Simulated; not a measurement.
C5H6FNO at 3 levels of theory: results, times and hardware

C5H6FNO (SMILES COc1c[nH]cc1F) has 14 atoms, and is taken here as neutral and with spin multiplicity 1. A run at the CCSD(T)/def2-SVP level (142 basis functions) took 2.1 min, on 2 threads of an Intel Xeon at 2.5 GHz (Skylake/Cascade Lake). Every run below took under five minutes.

Neighbour distances include: C–F 1.33 Å, C–O 1.34 to 1.40 Å, C–N 1.37 Å, C–C 1.38 to 1.42 Å. Single points, computed with an electronic-structure code. Hardware for each run: 2 threads of an Intel Xeon at 2.5 GHz (Skylake/Cascade Lake).

Method   Basis                       Energy (hartree)  Correlation energy (hartree)  Wall time  Notes
MP2      def2-TZVPP (332 functions)  −423.18285        −1.48630                      53 s       8 frozen orbitals
CCSD(T)  def2-SVP (142 functions)    −422.47952        −1.27354                      2.1 min    8 frozen orbitals

No ratio is drawn from the two times, since the runs differ in settings.

Another geometry was used too. Neighbour distances include: C–F 1.34 Å, C–O 1.36 to 1.41 Å, C–N 1.36 to 1.37 Å, C–C 1.37 to 1.42 Å. Single point, run with an electronic-structure code. Settings: def2-SVP (142 functions); no search from other starts. r²SCAN-D4 took 7.2 s on 2 threads of an Intel Xeon at 2.5 GHz (Skylake/Cascade Lake). Result: energy −423.37787 hartree, HOMO–LUMO gap 5.41 eV.

The CCSD(T)/def2-SVP run was launched with:
    dft run input.yaml --threads 2 --pin off --max-ram 5220MiB --events-out events.jsonl --progress --plain --runs-dir runs

Times are wall-clock times, each measured once on a shared host, where other jobs can slow it. The times of the program are those of a development build of December 2026. Unless noted, its times include a search for a lower state from other starts. The results hold for the settings shown, and need not be converged.
